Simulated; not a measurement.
The cost of calculations on CH5ClOSi

CH5ClOSi (SMILES OC([SiH3])Cl) has 9 atoms, and is taken here as neutral and with spin multiplicity 1. A run at the CCSD(T)/def2-TZVPP level (216 basis functions) needed 1.7 min, on 2 threads of an Arm Neoverse V2.

Neighbour distances include: C–Cl 1.83 Å, Si–C 1.90 Å, C–O 1.38 Å, Si–H 1.48 to 1.49 Å. Single points, run with an electronic-structure code. Each run used 2 threads of an Arm Neoverse V2.

Method     Basis                       Energy (hartree)  Correlation energy (hartree)  HOMO–LUMO gap (eV)  Dipole (D)  Wall time  Notes
LDA        def2-TZVPP (216 functions)  −862.51252        –                             5.74                –           1.5 s
BLYP-D4    def2-TZVPP (216 functions)  −866.05962        –                             5.82                –           2.7 s
B97M-V     def2-TZVPP (216 functions)  −865.86794        –                             6.47                –           12 s
r²SCAN-D4  def2-TZVPP (216 functions)  −865.96955        –                             6.46                1.81        6.0 s      also forces
HSE06-D4   def2-TZVPP (216 functions)  −865.66906        –                             7.39                –           4.2 s
LC-ωPBE    def2-TZVPP (216 functions)  −865.80436        –                             13.16               –           3.2 s
PBE0-D4    def2-TZVPP (216 functions)  −865.68966        –                             8.17                –           3.7 s
B2PLYP     def2-TZVPP (216 functions)  −865.74863        –                             –                   –           6.5 s      12 frozen orbitals
MP2        def2-QZVPP (404 functions)  −864.94746        −0.78954                      –                   –           25 s       12 frozen orbitals
RPA@PBE    def2-TZVPP (216 functions)  −865.29756        −1.22092                      –                   –           6.0 s      12 frozen orbitals
CCSD(T)    def2-TZVPP (216 functions)  −864.93668        −0.80607                      –                   –           1.7 min    12 frozen orbitals

At the same numerical settings on the same kind of machine, B2PLYP/def2-TZVPP took about 4.3 times as long as LDA/def2-TZVPP, RPA@PBE/def2-TZVPP about 4.0 times and CCSD(T)/def2-TZVPP about 69 times. No ratio to LDA/def2-TZVPP is drawn for r²SCAN-D4/def2-TZVPP or MP2/def2-QZVPP, since the runs differ in settings.

The CCSD(T)/def2-TZVPP run was launched with:
    dft run in.yaml --threads 2 --pin off --events-out ev --progress --plain --max-ram 4352MiB

Each time is the wall time of a single run on a host shared with other jobs, which makes it rough. The program was a development build of December 2026, and later builds may differ in speed. Unless noted, its times include a search for a lower state from other starts. Results belong to these settings; their convergence is not shown here.
